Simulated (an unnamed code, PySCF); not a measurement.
# Timings for C4H7F3O2: r²SCAN and more

C4H7F3O2 (SMILES COCCOC(F)(F)F) has 16 atoms, and is taken here as neutral and with spin multiplicity 1.

Neighbour distances: C–F 1.33 to 1.34 Å, C–O 1.32 to 1.44 Å, C–C 1.52 Å, C–H 1.09 to 1.10 Å. Single points, computed with the unnamed code. Each run used 4 threads of an Arm Neoverse V2.
- r²SCAN-D4 (def2-SVP, 161 functions; no search from other starts): 1.9 s; energy −605.85804 hartree
- HF (STO-3G, 52 functions): 0.20 s; energy −595.51363 hartree

Another geometry was used too. Neighbour distances: C–F 1.33 to 1.35 Å, C–O 1.32 to 1.44 Å, C–C 1.54 Å, C–H 1.09 to 1.10 Å. TDDFT calculation with polarisability, computed with PySCF 2.14.0 (with in-house routines). Settings: def2-SVPD (251 functions); density fitting; PBE0 (6 singlets and 2 triplets). Result: lowest singlet excitation 7.26 eV, HOMO–LUMO gap 8.54 eV.

The r²SCAN-D4/def2-SVP run was launched with `dft run input.yaml --threads 4 --pin off --max-ram 7830MiB --events-out events.jsonl --progress --plain --runs-dir runs`.

Times are wall-clock times, each measured once on a shared host, where other jobs can slow it. The times of the unnamed code are those of a development build of December 2026. Unless noted, its times include a search for a lower state from other starts. The results hold for the settings shown, and need not be converged.
